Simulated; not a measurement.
# Sr3Ca13F32 at 2 levels of theory: results, times and hardware

The system is a periodic cell of composition Sr3Ca13F32. A run at the HSE06 level (96 atoms, 1×1×1 shifted k mesh) finished in 31 s, on one NVIDIA GB200 GPU and 8 threads of an Arm Neoverse V2. Every run below took under a minute.

Cell: 96 atoms, space group P1, edges of 10.973 Å, angles of 90°, 13.76 Å³ per atom. Single point with forces, populations and analysis of states, run with an electronic-structure code. Settings: plane waves to 420 eV with PAW; a 1×1×1 shifted k mesh; no spin polarisation; symmetry off. HSE06 took 31 s on one NVIDIA GB200 GPU and 8 threads of an Arm Neoverse V2. Result: gap 9.86 eV, largest force 0.027 eV/Å.

Starting cell: 96 atoms, space group P1, edges of 10.971 Å, angles of 90°, 13.76 Å³ per atom. Relaxation of the atoms and part of the cell, computed with an electronic-structure code. Further output: populations. Settings: plane waves to 420 eV with PAW; a 1×1×1 shifted k mesh; no spin polarisation; symmetry off. PBEsol took 4.8 s on one NVIDIA GB200 GPU and 8 threads of an Arm Neoverse V2. Result: relaxed volume 13.76 Å³/atom, gap 7.60 eV.

The HSE06 run was launched with `dft run in.yaml --threads 8 --pin off --max-ram 118750MiB --runs-dir r --events-out ev --progress --plain --backend cuda --devices 0, --max-vram 170GiB`.

Each time is the wall time of a single run on a shared host, where other jobs can slow it. Other jobs may have used the GPU too. The program was a development build of December 2026, and later builds may differ in speed. Gaps are read on the k mesh, which can miss the band edges. The results hold for the settings shown, and need not be converged.
